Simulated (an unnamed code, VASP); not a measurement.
# What r²SCAN cost for Ta9N12

The system is a slab of composition Ta9N12. A run at the r²SCAN+rVV10 level (21 atoms, 9×9×1 k mesh) needed 36 s in the unnamed code, on one NVIDIA H100 GPU and 4 threads of an AMD EPYC 7R13 (Zen 3).

Cell: 21 atoms, edges of 5.081, 5.081 and 28.327 Å, angles of 90°, 90° and 120°. Single point with forces and populations, run with the unnamed code. Settings: plane waves to 500 eV with PAW (an earlier set); a 9×9×1 k mesh; spin-polarised. r²SCAN+rVV10 took 36 s on one NVIDIA H100 GPU and 4 threads of an AMD EPYC 7R13 (Zen 3). Result: no gap, largest force 5.000 eV/Å.

The forces show that the atoms are well away from equilibrium.

Another structure of this composition: 21 atoms, edges of 5.068, 5.068 and 28.261 Å, angles of 90°, 90° and 120°. Single point with forces, stress and fields on a grid, computed with VASP 6.6.1. Settings: plane waves to 520 eV with PAW (N, Ta_pv); a 9×9×1 k mesh; no spin polarisation; PBEsol. Result: no gap, largest force 0.146 eV/Å.

Times are wall-clock times, each measured once on a shared host, where other jobs can slow it. Other jobs may have used the GPU too. The times of the unnamed code are those of a development build of December 2026. With spin, its times can include a search for a lower state. Some runs may not have reached the lowest state. Results belong to these settings; their convergence is not shown here.
